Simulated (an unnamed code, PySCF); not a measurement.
# How long does RPA@PBE take for C2ClF5?

C2ClF5 (SMILES FC(F)(F)C(F)(F)Cl) has 8 atoms, and is taken here as neutral and with spin multiplicity 1. A run at the RPA@PBE/def2-TZVPP level (259 basis functions) needed 11 s in the unnamed code, on 2 threads of an AMD EPYC 7R13 (Zen 3).

Neighbour distances: C–Cl 1.75 Å, C–F 1.32 to 1.33 Å, C–C 1.55 Å. Single points, computed with the unnamed code.

| Method | Basis | Energy (hartree) | Correlation energy (hartree) | HOMO–LUMO gap (eV) | Dipole (D) | Wall time | Hardware | Notes |
| --- | --- | --- | --- | --- | --- | --- | --- | --- |
| LDA | def2-TZVPP (259 functions) | −1030.60039 | – | 7.21 | – | 2.4 s | 2 threads, AMD EPYC 7R13 (Zen 3) |  |
| revPBE-D4 | def2-TZVPP (259 functions) | −1035.64229 | – | 7.35 | – | 3.8 s | 2 threads, AMD EPYC 7R13 (Zen 3) |  |
| B97M-V | def2-TZVPP (259 functions) | −1035.60232 | – | 8.22 | – | 16 s | 2 threads, AMD EPYC 7R13 (Zen 3) |  |
| r²SCAN-D4 | def2-TZVPP (259 functions) | −1035.63291 | – | 7.96 | 0.36 | 8.5 s | 2 threads, AMD EPYC 7R13 (Zen 3) | also forces |
| HSE06-D4 | def2-TZVPP (259 functions) | −1035.16628 | – | 9.23 | – | 6.0 s | 2 threads, AMD EPYC 7R13 (Zen 3) |  |
| PBE0-D4 | def2-TZVPP (259 functions) | −1035.19738 | – | 10.03 | – | 7.5 s | 2 threads, AMD EPYC 7R13 (Zen 3) |  |
| r²SCANh-D4 | def2-TZVPP (259 functions) | −1035.59882 | – | 8.95 | – | 11 s | 2 threads, AMD EPYC 7R13 (Zen 3) |  |
| PBE-QIDH | def2-TZVPP (259 functions) | −1035.03555 | – | – | – | 12 s | 2 threads, AMD EPYC 7R13 (Zen 3) | 12 frozen orbitals |
| MP2 | def2-TZVPP (259 functions) | −1034.42792 | −1.73551 | – | – | 7.5 s | 2 threads, AMD EPYC 7R13 (Zen 3) | 12 frozen orbitals |
| MP2 | def2-QZVPP (469 functions) | −1034.62684 | −1.89734 | – | – | 15 s | 1 × NVIDIA H100 + 2 threads, AMD EPYC 7R13 (Zen 3) | 12 frozen orbitals |
| RPA@PBE | def2-TZVPP (259 functions) | −1035.19503 | −2.60850 | – | – | 11 s | 2 threads, AMD EPYC 7R13 (Zen 3) | 12 frozen orbitals |

On like hardware and at like settings, PBE-QIDH/def2-TZVPP took about 5.0 times as long as LDA/def2-TZVPP, MP2/def2-TZVPP about 3.1 times and RPA@PBE/def2-TZVPP about 4.6 times. No ratio to LDA/def2-TZVPP is drawn for r²SCAN-D4/def2-TZVPP or MP2/def2-QZVPP, since the runs differ in hardware or settings.

Another geometry was used too. Neighbour distances: C–Cl 1.75 Å, C–F 1.32 to 1.33 Å. No bond of normal length joins CF3 and CClF2, which come within 2.33 Å. The geometry need not be a minimum. Single points, run with PySCF 2.14.0. Settings: def2-SVP (116 functions). Hardware for each run: 1 thread of an Intel Xeon at 2.7 GHz.

| Method | Energy (hartree) | Correlation energy (hartree) | HOMO–LUMO gap (eV) | Dipole (D) | Notes |
| --- | --- | --- | --- | --- | --- |
| PBE | −1034.22558 | – | 3.82 | 0.21 |  |
| r²SCAN | −1034.67578 | – | 4.15 | 0.23 |  |
| B3LYP | −1034.95411 | – | 5.46 | 0.42 |  |
| B2PLYP | −1034.35188 | – | – | – | 12 frozen orbitals |
| CCSD(T) | −1033.08353 | −1.39582 | – | – | 12 frozen orbitals |

The RPA@PBE/def2-TZVPP run was launched with `dft run in.yaml --threads 2 --pin off --events-out ev --progress --plain --max-ram 32768MiB --backend cpu`.

Times are wall-clock times, each measured once on a shared host, where other jobs can slow it. Other jobs may have used the GPU too. The unnamed code was a development build of December 2026, and later builds may differ in speed. Unless noted, its times include a search for a lower state from other starts. The results hold for the settings shown, and need not be converged.
